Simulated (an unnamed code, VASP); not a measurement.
# What r²SCAN cost for Pt3AgBi

The system is a crystal of composition Pt3AgBi. A run at the r²SCAN level (10 atoms, 4×4×4 k mesh) needed 51 s in the unnamed code, on 1 thread of an Intel Xeon Platinum 8488C (Sapphire Rapids).

Starting cell: 10 atoms, space group R-3, edges of 6.238, 6.238 and 6.947 Å, angles of 116.7°, 90° and 120°, 20.02 Å³ per atom. Relaxation of the atoms, run with VASP 6.6.1. Settings: plane waves to 450 eV with PAW (Ag, Bi_d, Pt); a 4×4×4 k mesh; no spin polarisation; PBE. Result: no gap.

Another cell: 10 atoms, space group R-3, edges of 6.141, 6.141 and 6.839 Å, angles of 116.7°, 90° and 120°, 19.10 Å³ per atom. Single point with forces and stress, run with the unnamed code. Settings: plane waves to 500 eV with PAW; a 4×4×4 k mesh; no spin polarisation. r²SCAN took 51 s on 1 thread of an Intel Xeon Platinum 8488C (Sapphire Rapids). Result: no gap, pressure 53.3 GPa, largest force 8.370 eV/Å.

The forces show that the atoms are well away from equilibrium. A busy host probably lengthened the run of r²SCAN.

The r²SCAN run was launched with `dft run input.yaml --threads 1 --pin off --max-ram 2560MiB --backend cpu --events-out ev --progress --plain --runs-dir out`.

Times are wall-clock times, each measured once on a host shared with other jobs, which makes it rough. The times of the unnamed code are those of a development build of December 2026. Results belong to these settings; their convergence is not shown here.
